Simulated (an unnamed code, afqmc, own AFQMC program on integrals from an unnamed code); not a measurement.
# What PBE and CCSD(T) cost for C2H9FGeOSi

C2H9FGeOSi has 15 atoms, and is taken here as neutral and with spin multiplicity 1. A run at the CCSD(T)/def2-TZVPP level (340 basis functions) took 10 s in the unnamed code, on one NVIDIA H100 GPU and 1 thread of an AMD EPYC 7R13 (Zen 3).

Neighbour distances include: Ge–C 1.97 Å, Si–F 1.63 Å, Si–O 1.65 Å, Si–C 1.85 Å. Single points, run with the unnamed code. Hardware for each run: one NVIDIA H100 GPU and 1 thread of an AMD EPYC 7R13 (Zen 3).

| Method | Basis | Energy (hartree) | Correlation energy (hartree) | Wall time | Notes |
| --- | --- | --- | --- | --- | --- |
| PBE | def2-TZVP (263 functions) | −2622.65174 | – | 9.0 s | unrestricted |
| r²SCAN | def2-TZVP (263 functions) | −2623.25524 | – | 8.0 s | unrestricted |
| HF | def2-SVP (151 functions) | −2619.13134 | – | 5.5 s | unrestricted |
| B3LYP | def2-TZVP (263 functions) | −2623.49403 | – | 7.0 s | unrestricted |
| PBE0 | def2-TZVP (263 functions) | −2622.75512 | – | 7.5 s | unrestricted |
| ωB97M-V | def2-TZVP (263 functions) | −2623.18043 | – | 10 s | unrestricted |
| B2PLYP | def2-TZVP (263 functions) | −2622.69763 | – | 7.0 s | 23 frozen orbitals; unrestricted |
| MP2 | def2-QZVPP (657 functions) | −2621.04415 | −1.16335 | 14 s | 23 frozen orbitals |
| CCSD(T) | def2-TZVPP (340 functions) | −2620.99188 | −1.17484 | 10 s | 23 frozen orbitals |

No ratio to PBE/def2-TZVP is drawn for the higher levels, because of different settings or searches for a lower state.

The geometry is the same as above. Single point, computed with afqmc (an in-house AFQMC program). Settings: def2-SVP (151 functions); 38 correlated electrons; integrals made beforehand; AFQMC/CISD (phaseless, with the CISD trial state; statistical error 0.64 millihartree) on one NVIDIA H100 GPU and 2 threads of an AMD EPYC 7R13 (Zen 3). Result: energy −2620.07124 hartree.

The CCSD(T)/def2-TZVPP run was launched with `dft run in.yaml --threads 1 --pin off --events-out ev --progress --plain --max-ram 24576MiB --backend cuda --devices 0, --max-vram 18GiB`.

Each time is the wall time of a single run on a host shared with other jobs, which makes it rough. Other jobs may have used the GPU too. The times of the unnamed code are those of a development build of December 2026. Unless noted, its times include a search for a lower state from other starts. The results hold for the settings shown, and need not be converged.
